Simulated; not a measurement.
# CH4AlBrSi: results and run times by method

CH4AlBrSi has 8 atoms, and is taken here as neutral and with spin multiplicity 1. A run at the r²SCAN-D4/def2-SVP level (102 basis functions) took 2.1 s, on 2 threads of an Arm Neoverse V2. Every run below took under ten seconds.

Neighbour distances include: Al–Br 2.29 Å, Al–Si 2.66 Å, Si–C 1.81 Å, Al–C 2.20 Å. Single points, computed with an electronic-structure code. Hardware for each run: 2 threads of an Arm Neoverse V2.
- r²SCAN-D4 (def2-SVP, 102 functions; no search from other starts): 2.1 s; energy −3145.97824 hartree
- HF (STO-3G, 45 functions): 0.20 s; energy −3108.98656 hartree

No cost ratio is given, since the runs differ in settings.

The r²SCAN-D4/def2-SVP run was launched with `dft run input.yaml --threads 2 --pin off --max-ram 4350MiB --events-out events.jsonl --progress --plain --runs-dir runs`.

Each time is the wall time of a single run on a host shared with other jobs, which makes it rough. The program was a development build of December 2026, and later builds may differ in speed. Unless noted, its times include a search for a lower state from other starts. Results belong to these settings; their convergence is not shown here.
